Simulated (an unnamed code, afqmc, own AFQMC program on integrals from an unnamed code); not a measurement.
# The cost of calculations on C2H6Sn

C2H6Sn has 9 atoms, and is taken here as neutral and with spin multiplicity 1. A run at the CCSD(T)/def2-QZVPP level (376 basis functions) finished in 17 s in the unnamed code, on one NVIDIA H100 GPU and 1 thread of an AMD EPYC 7R13 (Zen 3).

Neighbour distances: Sn–C 1.96 to 2.14 Å, Sn–H 1.71 Å, C–H 1.09 to 1.10 Å. Single points, run with the unnamed code. Settings: core potential.

| Method | Basis | Energy (hartree) | Correlation energy (hartree) | Wall time | Hardware | Notes |
| --- | --- | --- | --- | --- | --- | --- |
| PBE | def2-TZVP (148 functions) | −293.95401 | – | 3.9 s | 1 thread, AMD EPYC 7R13 (Zen 3) | unrestricted |
| r²SCAN | def2-TZVP (148 functions) | −294.09979 | – | 18 s | 1 thread, AMD EPYC 7R13 (Zen 3) | unrestricted |
| HF | def2-TZVP (148 functions) | −292.52332 | – | 10 s | 1 × NVIDIA H100 + 1 thread, AMD EPYC 7R13 (Zen 3) | unrestricted |
| B3LYP | def2-TZVP (148 functions) | −294.15381 | – | 6.0 s | 1 thread, AMD EPYC 7R13 (Zen 3) | unrestricted |
| PBE0 | def2-TZVP (148 functions) | −293.97423 | – | 6.0 s | 1 thread, AMD EPYC 7R13 (Zen 3) | unrestricted |
| ωB97M-V | def2-TZVP (148 functions) | −293.96502 | – | 40 s | 1 thread, AMD EPYC 7R13 (Zen 3) | unrestricted |
| B2PLYP | def2-TZVP (148 functions) | −293.70814 | – | 23 s | 1 thread, AMD EPYC 7R13 (Zen 3) | 11 frozen orbitals; unrestricted |
| CCSD(T) | def2-TZVPP (196 functions) | −293.03941 | −0.52172 | 4.8 s | 1 × NVIDIA H100 + 1 thread, AMD EPYC 7R13 (Zen 3) | 11 frozen orbitals |
| CCSD(T) | def2-QZVPP (376 functions) | −293.06978 | −0.54630 | 17 s | 1 × NVIDIA H100 + 1 thread, AMD EPYC 7R13 (Zen 3) | 11 frozen orbitals |

No ratio to PBE/def2-TZVP is drawn for the higher levels, because of different hardware or settings or searches for a lower state. ⟨S²⟩ of the unrestricted determinant reaches 0.53, against 0.00 for a pure spin state.

The geometry is the same as above. Single point, computed with afqmc (an in-house AFQMC program). Settings: def2-TZVP (148 functions); unrestricted; 18 correlated electrons; integrals made beforehand; AFQMC/CISD (phaseless, with the CISD trial state; statistical error 0.41 millihartree). Result: energy −293.02522 hartree.

Neighbour distances at the start: Sn–C 2.09 to 2.14 Å, Sn–H 1.78 Å, C–H 1.06 to 1.17 Å. Geometry optimisation, computed with the unnamed code. Settings: def2-SVP (84 functions); core potential. PBE0 took 48 s on one NVIDIA H100 GPU and 1 thread of an AMD EPYC 7R13 (Zen 3). Result: energy −293.87498 hartree, dipole 1.70 D.

The CCSD(T)/def2-QZVPP run was launched with `dft run in.yaml --threads 1 --pin off --events-out ev --progress --plain --max-ram 16896MiB --backend cuda --devices 0, --max-vram 18GiB`.

Each time is the wall time of a single run on a shared host, where other jobs can slow it. Other jobs may have used the GPU too. The unnamed code was a development build of December 2026, and later builds may differ in speed. Unless noted, its times include a search for a lower state from other starts. Results belong to these settings; their convergence is not shown here.
